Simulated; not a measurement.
# SiPNH7F: results and run times by method

SiPNH7F has 11 atoms, and is taken here as neutral and with spin multiplicity 1. A geometry optimisation at the PBE0-D4/def2-SVP level (99 basis functions) took 46 s, on 2 threads of an Intel Xeon 6975P-C (Granite Rapids).

Neighbour distances at the start include: Si–P 2.21 Å, Si–N 1.73 Å, P–H 1.43 Å, Si–H 1.49 to 1.51 Å. No bond of normal length joins SiPNH6 and HF, which come within 2.56 Å. Geometry optimisation, computed with an electronic-structure code. Settings: def2-SVP (99 functions). PBE0-D4 took 46 s on 2 threads of an Intel Xeon 6975P-C (Granite Rapids). Result: energy −788.94551 hartree, dipole 2.30 D.

Neighbour distances at the start include: Si–P 2.21 Å, Si–N 1.78 Å, P–H 1.44 Å, Si–H 1.49 to 1.51 Å. No bond of normal length joins SiPNH6 and HF, which come within 1.91 Å. Geometry optimisation, computed with an electronic-structure code. Settings: def2-SVP (99 functions). BLYP-D4 took 56 s on 2 threads of an Arm Neoverse N1. Result: energy −789.32056 hartree, dipole 3.75 D.

The PBE0-D4 run was launched with `dft run input.yaml --threads 2 --pin off --max-ram 3072MiB --backend cpu --events-out ev --progress --plain --runs-dir out`.

Each time is the wall time of a single run on a shared host, where other jobs can slow it. The times of the program are those of a development build of December 2026. Unless noted, its times include a search for a lower state from other starts. The results hold for the settings shown, and need not be converged.
